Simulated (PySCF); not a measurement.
# What KT3 and PBE0 cost for C5H8N2O2

C5H8N2O2 (SMILES NC(=O)C1CCNC1=O) has 17 atoms, and is taken here as neutral and with spin multiplicity 1. A TDDFT calculation at the PBE0/def2-SVPD level (250 basis functions) needed 50 s in PySCF, on 1 thread of an Intel Xeon Platinum 8375C (Ice Lake).

Neighbour distances include: C–O 1.21 Å, C–N 1.34 to 1.44 Å, C–C 1.52 to 1.54 Å, N–H 1.01 Å. TDDFT calculation with polarisability and fields on a grid, run with PySCF 2.14.0 (with in-house routines). Settings: def2-SVPD (250 functions); density fitting. PBE0 (6 singlets and 2 triplets) took 50 s on 1 thread of an Intel Xeon Platinum 8375C (Ice Lake). Result: lowest singlet excitation 5.63 eV, HOMO–LUMO gap 7.39 eV.

Neighbour distances include: C–O 1.21 Å, C–N 1.34 to 1.44 Å, C–C 1.52 to 1.54 Å, N–H 1.01 Å. TDDFT calculation with polarisability, run with PySCF 2.14.0 (with in-house routines). Settings: IGLO-II (246 functions); density fitting. KT3 (6 singlets and 2 triplets; Tamm–Dancoff) took 31 s on 1 thread of an Arm Neoverse V2. Result: lowest singlet excitation 5.29 eV, HOMO–LUMO gap 5.11 eV.

Each time is the wall time of a single run on a shared host, where other jobs can slow it. The results hold for the settings shown, and need not be converged.
